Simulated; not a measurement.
# What PBE and HSE06 cost for Si53C11

The system is a periodic cell of composition Si53C11. A run at the HSE06 level (64 atoms, 1×1×1 shifted k mesh) needed 75 s, on one NVIDIA H100 GPU and 1 thread of an AMD EPYC 7R13 (Zen 3). Every run below took under five minutes.

Cell: 64 atoms, space group P1, edges of 10.257 Å, angles of 90°, 16.86 Å³ per atom. Single points with forces, populations and analysis of states, run with an electronic-structure code. Settings: plane waves to 420 eV with PAW; a 1×1×1 shifted k mesh; no spin polarisation; symmetry off. Each run used one NVIDIA H100 GPU and 1 thread of an AMD EPYC 7R13 (Zen 3).
- PBE: 8.4 s; gap 0.14 eV, largest force 3.014 eV/Å
- HSE06: 75 s; gap 0.60 eV, largest force 3.192 eV/Å

No ratio is drawn from the two times, because of a GPU on a shared host. From PBE to HSE06 the gap goes from 0.14 to 0.60 eV. The forces show that the atoms are well away from equilibrium. A busy host probably lengthened the run of HSE06.

The HSE06 run was launched with `dft run in.yaml --threads 1 --pin off --max-ram 30400MiB --runs-dir r --events-out ev --progress --plain --backend cuda --devices 0, --max-vram 18GiB`.

Times are wall-clock times, each measured once on a shared host, where other jobs can slow it. Other jobs may have used the GPU too. The program was a development build of December 2026, and later builds may differ in speed. Gaps are read on the k mesh, which can miss the band edges. The results hold for the settings shown, and need not be converged.
